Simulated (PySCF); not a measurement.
# GaH2F at 7 levels of theory: results, times and hardware

GaH2F (SMILES [F][GaH2]) has 4 atoms, and is taken here as neutral and with spin multiplicity 3, which need not be its ground state. A run at the MP2/STO-3G level (25 basis functions) needed 0.64 s in PySCF, on 1 thread of an Arm Neoverse V2. Every run below took under a minute.

Neighbour distances: Ga–F 1.73 Å, Ga–H 1.54 Å. Single points, computed with PySCF 2.14.0. Settings: STO-3G (25 functions); unrestricted. Hardware for each run: 1 thread of an Arm Neoverse V2.

| Method | Energy (hartree) | Correlation energy (hartree) | Dipole (D) | Wall time | Notes |
| --- | --- | --- | --- | --- | --- |
| PBE | −2001.33927 | – | 0.57 | 5.4 s |  |
| r²SCAN | −2001.83314 | – | 0.34 | 9.3 s |  |
| B3LYP | −2001.76672 | – | 0.12 | 6.9 s |  |
| M06-2X | −2001.73147 | – | 0.33 | 16 s |  |
| PBE0 | −2001.48878 | – | 0.03 | 6.9 s |  |
| B2PLYP | −2001.33574 | – | – | 14 s | 10 frozen orbitals |
| MP2 | −2000.17758 | −0.04988 | – | 0.64 s | 10 frozen orbitals |

At the same numerical settings on the same kind of machine, r²SCAN took about 1.7 times as long as PBE, PBE0 about 1.3 times and B2PLYP about 2.6 times. No ratio to PBE is drawn for MP2, because of a very short run.

The MP2 run was launched with `OMP_NUM_THREADS=1 python calc.py`.

Each time is the wall time of a single run on a shared host, where other jobs can slow it. The results hold for the settings shown, and need not be converged.
